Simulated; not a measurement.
# The cost of calculations on Si3O6

Si3O6 has 9 atoms, and is taken here as neutral and with spin multiplicity 1. A run at the CCSD(T)/def2-SVP level (138 basis functions) finished in 9.0 s, on 4 threads of an Intel Xeon 6975P-C (Granite Rapids), building on an earlier run. Every run below took under ten seconds.

Neighbour distances: Si–Si 2.36 Å, Si–O 1.52 to 1.66 Å, O–O 1.60 Å. Single points, computed with an electronic-structure code. Settings: no search from other starts; started from an earlier run. Each run used 4 threads of an Intel Xeon 6975P-C (Granite Rapids).
- PBE-D4 (def2-TZVP, 297 functions; also forces): 2.6 s; energy −1319.34698 hartree, HOMO–LUMO gap 2.46 eV, dipole 1.02 D
- B97M-V (def2-TZVP, 297 functions): 6.0 s; energy −1319.86336 hartree, HOMO–LUMO gap 3.02 eV
- r²SCAN-D4 (def2-TZVP, 297 functions): 3.4 s; energy −1319.94175 hartree, HOMO–LUMO gap 2.87 eV
- PBE0-D4 (def2-TZVP, 297 functions): 4.2 s; energy −1319.38026 hartree, HOMO–LUMO gap 4.99 eV
- PBE-QIDH (def2-TZVP, 297 functions; 21 frozen orbitals): 7.0 s; energy −1319.04903 hartree
- CCSD(T) (def2-SVP, 138 functions; 21 frozen orbitals): 9.0 s; energy −1316.81630 hartree, correlation energy −1.41941 hartree

No ratio to PBE-D4/def2-TZVP is drawn for the higher levels, since the runs differ in settings.

The CCSD(T)/def2-SVP run was launched with `dft run in.yaml --threads 4 --pin off --events-out ev --progress --plain --max-ram 4787MiB`.

Times are wall-clock times, each measured once on a host shared with other jobs, which makes it rough. The times of the program are those of a development build of December 2026. The results hold for the settings shown, and need not be converged.
